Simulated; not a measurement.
# CdSe: results and run times by method

The system is a periodic cell of composition CdSe. A run at the HSE06 level (64 atoms, 1×1×1 k mesh) took 77 s, on one NVIDIA GB300 GPU and 8 threads of an Arm Neoverse V2.

Cell: 64 atoms, space group P1, edges of 12.160 Å, angles of 90°, 28.09 Å³ per atom. Single points with forces, populations and analysis of states, computed with an electronic-structure code. Settings: plane waves to 420 eV with PAW; a 1×1×1 k mesh; no spin polarisation. Each one ran with one NVIDIA GB300 GPU and 8 threads of an Arm Neoverse V2.

| Method | Gap (eV) | Largest force (eV/Å) | Wall time | Notes |
| --- | --- | --- | --- | --- |
| PBEsol | 0.43 | 1.652 | 4.5 s | also stress |
| HSE06 | 1.53 | 1.777 | 77 s |  |

No ratio is drawn from the two times, since the runs differ in settings. The gap is 1.10 eV wider with HSE06 than with PBEsol. The forces show that the atoms are well away from equilibrium.

Times are wall-clock times, each measured once on a host shared with other jobs, which makes it rough. Other jobs may have used the GPU too. The program was a development build of December 2026, and later builds may differ in speed. Gaps are read on the k mesh, which can miss the band edges. The results hold for the settings shown, and need not be converged.
